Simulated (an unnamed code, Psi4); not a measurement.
# The cost of calculations on C2H4N

C2H4N (SMILES CC#[NH+]) has 7 atoms, and is taken here with a charge of +1 and with spin multiplicity 3, which need not be its ground state. A run at the DSD-PBEP86/def2-TZVP level (117 basis functions) took 2.5 min in Psi4, on 1 thread of an AMD EPYC 7R43 (Zen 3).

Neighbour distances: C–N 1.15 Å, C–C 1.39 Å, N–H 1.00 Å, C–H 1.10 Å. Single points, computed with Psi4 1.11. Settings: def2-TZVP (117 functions); unrestricted.
- B3LYP: 62 s on 1 thread of an AMD EPYC 9R14 (Zen 4); energy −132.84045 hartree
- CAM-B3LYP: 94 s on 1 thread of an AMD EPYC 9R14 (Zen 4); energy −132.76245 hartree
- DSD-PBEP86 (3 frozen orbitals; density fitting for correlation): 2.5 min on 1 thread of an AMD EPYC 7R43 (Zen 3); energy −132.57083 hartree

No ratio to B3LYP is drawn for DSD-PBEP86, since the runs differ in hardware and settings.

Neighbour distances: C–N 1.15 Å, C–C 1.39 Å, N–H 1.00 Å, C–H 1.10 Å. Single point, run with the unnamed code. Settings: def2-SVP (62 functions); unrestricted; no search from other starts. r²SCAN-D4 result: energy −132.63145 hartree.

The DSD-PBEP86/def2-TZVP run was launched with `psi4 job.inp job.out -n 1`.

Times are wall-clock times, each measured once on a host shared with other jobs, which makes it rough. The unnamed code was a development build of December 2026. The results hold for the settings shown, and need not be converged.
